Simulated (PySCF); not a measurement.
# C4H12FO3Si: results and run times by method

C4H12FO3Si (SMILES CO[Si-](C)(F)(OC)OC) has 21 atoms, and is taken here with a charge of −1 and with spin multiplicity 1. An NMR calculation at the PBE0/pcSseg-1 level (220 basis functions) needed 32 s in PySCF, on 1 thread of an Arm Neoverse V2. Every run below took under a minute.

Neighbour distances include: Si–F 1.74 Å, Si–O 1.71 to 1.78 Å, Si–C 1.91 Å, C–O 1.37 to 1.38 Å. NMR calculation, computed with PySCF 2.14.0 (with in-house routines). Settings: pcSseg-1 (220 functions); density fitting. PBE0 took 32 s on 1 thread of an Arm Neoverse V2. Result: mean C shielding 144.9 ppm, mean H shielding 28.92 ppm, HOMO–LUMO gap 7.69 eV.

The geometry is the same as above. Single point, computed with PySCF 2.14.0 (with in-house routines). Settings: ma-def2-SVP (226 functions); density fitting. ωB97X-D3(BJ) took 20 s on 1 thread of an Arm Neoverse V2. Result: energy −774.58282 hartree, HOMO–LUMO gap 9.44 eV.

Each time is the wall time of a single run on a shared host, where other jobs can slow it. The results hold for the settings shown, and need not be converged.
